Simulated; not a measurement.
# Timings for B2NH4OCl: LDA, CCSD(T) and more

B2NH4OCl (SMILES BOB(N)Cl) has 9 atoms, and is taken here as neutral and with spin multiplicity 1. A run at the CCSD(T)/def2-TZVPP level (222 basis functions) finished in 2.0 min, on 2 threads of an Arm Neoverse V2. Every run below took under five minutes.

Neighbour distances include: B–Cl 1.77 Å, B–O 1.35 to 1.38 Å, B–N 1.39 Å, N–H 1.00 to 1.01 Å. Single points, run with an electronic-structure code. Each run used 2 threads of an Arm Neoverse V2.

| Method | Basis | Energy (hartree) | Correlation energy (hartree) | HOMO–LUMO gap (eV) | Dipole (D) | Wall time | Notes |
| --- | --- | --- | --- | --- | --- | --- | --- |
| LDA | def2-TZVPP (222 functions) | −639.48792 | – | 4.97 | – | 1.4 s |  |
| revPBE-D4 | def2-TZVPP (222 functions) | −642.41101 | – | 5.25 | – | 2.2 s |  |
| B97M-V | def2-TZVPP (222 functions) | −642.41251 | – | 5.88 | – | 11 s |  |
| r²SCAN-D4 | def2-TZVPP (222 functions) | −642.40944 | – | 5.90 | 2.43 | 5.5 s | also forces |
| HSE06-D4 | def2-TZVPP (222 functions) | −642.15863 | – | 6.81 | – | 3.4 s |  |
| LC-ωPBE | def2-TZVPP (222 functions) | −642.29226 | – | 12.72 | – | 3.5 s |  |
| PBE0-D4 | def2-TZVPP (222 functions) | −642.17654 | – | 7.60 | – | 3.7 s |  |
| B2PLYP | def2-TZVPP (222 functions) | −642.27131 | – | – | – | 6.0 s | 9 frozen orbitals |
| MP2 | def2-QZVPP (418 functions) | −641.69745 | −0.89387 | – | – | 24 s | 9 frozen orbitals |
| RPA@PBE | def2-TZVPP (222 functions) | −642.07224 | −1.34336 | – | – | 5.5 s | 9 frozen orbitals |
| CCSD(T) | def2-TZVPP (222 functions) | −641.68144 | −0.89944 | – | – | 2.0 min | 9 frozen orbitals |

With matching settings and hardware, B2PLYP/def2-TZVPP took about 4.5 times as long as LDA/def2-TZVPP, RPA@PBE/def2-TZVPP about 4.1 times and CCSD(T)/def2-TZVPP about 87 times. No ratio to LDA/def2-TZVPP is drawn for r²SCAN-D4/def2-TZVPP or MP2/def2-QZVPP, since the runs differ in settings.

Neighbour distances at the start include: B–Cl 1.79 Å, B–O 1.36 to 1.39 Å, B–N 1.40 Å, N–H 1.02 Å. Geometry optimisations, computed with an electronic-structure code.

| Method | Basis | Energy (hartree) | Dipole (D) | Wall time | Hardware |
| --- | --- | --- | --- | --- | --- |
| r²SCAN-D4 | def2-SVP (94 functions) | −642.04175 | 2.77 | 57 s | 1 thread, Arm Neoverse V2 |
| PBE0-D4 | def2-TZVP (185 functions) | −642.17457 | 2.37 | 2.0 min | 2 threads, Arm Neoverse V2 |

No cost ratio is given, since the runs differ in hardware and settings.

The CCSD(T)/def2-TZVPP run was launched with `dft run in.yaml --threads 2 --pin off --events-out ev --progress --plain --max-ram 4352MiB`.

Each time is the wall time of a single run on a shared host, where other jobs can slow it. The times of the program are those of a development build of December 2026. Unless noted, its times include a search for a lower state from other starts. Results belong to these settings; their convergence is not shown here.
